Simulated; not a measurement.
# Timings for GaN2H3: r²SCAN and PBE0

GaN2H3 (SMILES [NH-][Ga+][NH2]) has 6 atoms, and is taken here as neutral and with spin multiplicity 3, which need not be its ground state. A run at the PBE0/def2-TZVPD level (155 basis functions) took 5.4 s, on 2 threads of an Intel Xeon 6975P-C (Granite Rapids).

Neighbour distances: Ga–N 1.72 to 1.81 Å, N–H 1.01 to 1.02 Å. Single point, run with an electronic-structure code. Settings: def2-TZVPD (155 functions); unrestricted. PBE0 took 5.4 s on 2 threads of an Intel Xeon 6975P-C (Granite Rapids). Result: energy −2035.69822 hartree.

Another geometry was used too. Neighbour distances: Ga–N 1.75 to 1.85 Å, N–H 1.02 Å. Single point, computed with an electronic-structure code. Settings: def2-SVP (75 functions); unrestricted; no search from other starts. r²SCAN-D4 took 1.8 s on 2 threads of an Intel Xeon 6975P-C (Granite Rapids). Result: energy −2035.62703 hartree.

The PBE0/def2-TZVPD run was launched with `dft run input.yaml --threads 2 --pin off --max-ram 4350MiB --events-out events.jsonl --progress --plain --runs-dir runs`.

Times are wall-clock times, each measured once on a host shared with other jobs, which makes it rough. The program was a development build of December 2026, and later builds may differ in speed. Unless noted, its times include a search for a lower state from other starts. The results hold for the settings shown, and need not be converged.
